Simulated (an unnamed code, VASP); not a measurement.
# The cost of calculations on SbAs

The system is a slab of composition SbAs. A run at the HSE06 level (2 atoms, 6×6×1 k mesh) took 56 s in the unnamed code, on one NVIDIA H100 GPU and 2 threads of an AMD EPYC 7R13 (Zen 3).

Cell: 2 atoms, edges of 3.838, 3.838 and 26.623 Å, angles of 90°, 90° and 120°. Single points with forces and stress, run with the unnamed code. Settings: no spin polarisation.

| Method | Basis | k mesh | Gap (eV) | Largest force (eV/Å) | Wall time | Hardware | Notes |
| --- | --- | --- | --- | --- | --- | --- | --- |
| PBE | PAW, 420 eV | 12×12×1 | 1.54 | 0.329 | 4.7 s | 4 threads, Arm Neoverse V2 | also bands on a path |
| r²SCAN | PAW, 500 eV | 6×6×1 | 1.83 | 0.019 | 5.3 s | 4 threads, Arm Neoverse V1 |  |
| HSE06 | PAW, 420 eV | 6×6×1 | 2.10 | 0.106 | 56 s | 1 × NVIDIA H100 + 2 threads, AMD EPYC 7R13 (Zen 3) | also bands on a path |
| PBE0 | PAW, 420 eV | 6×6×1 | 2.74 | 0.124 | 49 s | 1 × NVIDIA H100 + 2 threads, AMD EPYC 7R13 (Zen 3) | also bands on a path |

No ratio to PBE is drawn for r²SCAN, HSE06 or PBE0, since the runs differ in hardware and settings.

The cell is the same as above. Single points with forces and stress, computed with VASP 6.6.1. Settings: a 6×6×1 k mesh; no spin polarisation. Each run used 1 MPI rank on an Intel Xeon.

| Method | Basis | Gap (eV) | Largest force (eV/Å) | Notes |
| --- | --- | --- | --- | --- |
| PBE | PAW (As, Sb), 400 eV | 1.54 | 0.399 |  |
| r²SCAN | PAW (As, Sb), 440 eV | 1.83 | 0.070 | also fields on a grid |
| HSE06 | PAW (As, Sb), 400 eV | 2.13 | 0.158 | also fields on a grid |

The gap is 0.59 eV wider with HSE06 than with PBE.

The starting cell is the same as above. Relaxation of the atoms and part of the cell, run with the unnamed code. Further output: fields on a grid. Settings: plane waves to 420 eV with PAW; a 6×6×1 k mesh; no spin polarisation. HSE06 took 70 s on one NVIDIA H100 GPU and 2 threads of an AMD EPYC 7R13 (Zen 3). Result: gap 2.13 eV.

Another structure of this composition, at the start: 2 atoms, edges of 3.866, 3.866 and 26.623 Å, angles of 90°, 90° and 120°. Relaxations of the atoms and part of the cell, run with the unnamed code. Settings: a 12×12×1 k mesh; no spin polarisation. Each run used one NVIDIA H100 GPU and 2 threads of an AMD EPYC 7R13 (Zen 3).

| Method | Basis | Gap (eV) | Wall time |
| --- | --- | --- | --- |
| LDA | PAW, 420 eV | 1.30 | 31 s |
| r²SCAN | PAW, 500 eV | 1.83 | 8.1 s |

No ratio is drawn from the two times, since the runs differ in settings.

Each step of the HSE06 (VASP) run was launched with `mpirun -np 1 vasp_std > vasp.out`.

Each time is the wall time of a single run on a host shared with other jobs, which makes it rough. Other jobs may have used the GPU too. The unnamed code was a development build of December 2026, and later builds may differ in speed. Gaps lie between the cell's highest filled and lowest empty level on the k mesh. The results hold for the settings shown, and need not be converged.
